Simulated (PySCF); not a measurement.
Timings for C5H7NO2: BLYP and PBE0

C5H7NO2 (SMILES N#CC=CC(O)CO) has 15 atoms, and is taken here as neutral and with spin multiplicity 1. A TDDFT calculation at the PBE0/def2-SVPD level (222 basis functions) needed 44 s in PySCF, on 1 thread of an Arm Neoverse V2. Every run below took under a minute.

Neighbour distances include: C–O 1.40 to 1.42 Å, C–N 1.15 Å, C–C 1.33 to 1.54 Å, O–H 0.96 to 0.97 Å. TDDFT calculations with polarisability, computed with PySCF 2.14.0 (with in-house routines). Settings: def2-SVPD (222 functions); density fitting.

Method  Lowest singlet excitation (eV)  HOMO–LUMO gap (eV)  Wall time  Hardware                   Notes
BLYP    4.05                            3.95                51 s       1 thread, Arm Neoverse V1  6 singlets; also fields on a grid
PBE0    5.40                            6.34                44 s       1 thread, Arm Neoverse V2  6 singlets and 2 triplets

No cost ratio is given, since the runs differ in hardware and settings.

Each time is the wall time of a single run on a shared host, where other jobs can slow it. Results belong to these settings; their convergence is not shown here.
